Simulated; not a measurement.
# PbSe at 3 levels of theory: results, times and hardware

The system is a periodic cell of composition PbSe. A run at the HSE06 level (64 atoms, 1×1×1 shifted k mesh) took 2.6 min, on one NVIDIA H100 GPU and 4 threads of an AMD EPYC 7R13 (Zen 3). Every run below took under five minutes.

Cell: 64 atoms, space group Fm-3m, edges of 12.200 Å, angles of 90°, 28.37 Å³ per atom. Single points with forces, populations and analysis of states, run with an electronic-structure code. Settings: a 1×1×1 shifted k mesh; no spin polarisation; symmetry off. Each run used one NVIDIA H100 GPU and 4 threads of an AMD EPYC 7R13 (Zen 3).

| Method | Basis | Gap (eV) | Wall time | Notes |
| --- | --- | --- | --- | --- |
| PBEsol | PAW, 420 eV | 1.38 | 36 s | also stress |
| r²SCAN | PAW, 500 eV | 1.68 | 47 s |  |
| HSE06 | PAW, 420 eV | 2.02 | 2.6 min |  |

No ratio to PBEsol is drawn for r²SCAN or HSE06, since the runs differ in settings. From PBEsol to HSE06 the gap goes from 1.38 to 2.02 eV.

The HSE06 run was launched with `dft run in.yaml --threads 4 --pin off --max-ram 61750MiB --runs-dir r --events-out ev --progress --plain --backend cuda --devices 0, --max-vram 37GiB`.

Times are wall-clock times, each measured once on a host shared with other jobs, which makes it rough. Other jobs may have used the GPU too. The times of the program are those of a development build of December 2026. Gaps are read on the k mesh, which can miss the band edges. The results hold for the settings shown, and need not be converged.
